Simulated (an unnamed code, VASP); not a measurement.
# Timings for Mg3Cd5O8: PBEsol and r²SCAN

The system is a periodic cell of composition Mg3Cd5O8. A run at the r²SCAN level (64 atoms, 1×1×1 shifted k mesh) took 5.8 s in the unnamed code, on one NVIDIA GB300 GPU and 8 threads of an Arm Neoverse V2.

Cell: 64 atoms, space group P1, edges of 9.097 Å, angles of 90°, 11.76 Å³ per atom. Single point with forces, populations and analysis of states, run with the unnamed code. Settings: plane waves to 500 eV with PAW; a 1×1×1 shifted k mesh; no spin polarisation; symmetry off. r²SCAN took 5.8 s on one NVIDIA GB300 GPU and 8 threads of an Arm Neoverse V2. Result: gap 2.17 eV, largest force 0.100 eV/Å.

The cell is the same as above. Single point with forces, stress and fields on a grid, computed with VASP 6.6.1. Settings: plane waves to 700 eV with PAW (Cd, Mg, O); a 1×1×1 shifted k mesh; no spin polarisation; symmetry off. PBEsol result: gap 1.63 eV, pressure 0.9 GPa, largest force 0.095 eV/Å.

The r²SCAN run was launched with `dft run in.yaml --threads 8 --pin off --max-ram 118750MiB --runs-dir r --events-out ev --progress --plain --backend cuda --devices 0,`.

Times are wall-clock times, each measured once on a shared host, where other jobs can slow it. Other jobs may have used the GPU too. The unnamed code was a development build of December 2026, and later builds may differ in speed. Gaps are read on the k mesh, which can miss the band edges. Results belong to these settings; their convergence is not shown here.
